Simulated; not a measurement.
What PBE and PBE0 cost for In6

In6 has 6 atoms, and is taken here as neutral and with spin multiplicity 3, which need not be its ground state. A run at the PBE0-D4/def2-SVP level (156 basis functions) needed 8.0 s, on 4 threads of an Intel Xeon 6975P-C (Granite Rapids). Every run below took under ten seconds.

Neighbour distances: In–In 2.92 to 2.93 Å. Single points, computed with an electronic-structure code. Settings: def2-SVP (156 functions); unrestricted; no search from other starts; core potential. Each run used 4 threads of an Intel Xeon 6975P-C (Granite Rapids).

Method     Energy (hartree)  Wall time  Notes
PBE-D4     −1141.00650       3.1 s      started from an earlier run
r²SCAN-D4  −1141.37978       8.0 s      started from an earlier run
PBE0-D4    −1140.96954       8.0 s

No ratio to PBE-D4 is drawn for r²SCAN-D4 or PBE0-D4, because of different settings or a start from an earlier run.

The PBE0-D4 run was launched with:
    dft run in.yaml --threads 4 --pin off --events-out ev --progress --plain --max-ram 4787MiB

Times are wall-clock times, each measured once on a host shared with other jobs, which makes it rough. The times of the program are those of a development build of December 2026. The results hold for the settings shown, and need not be converged.
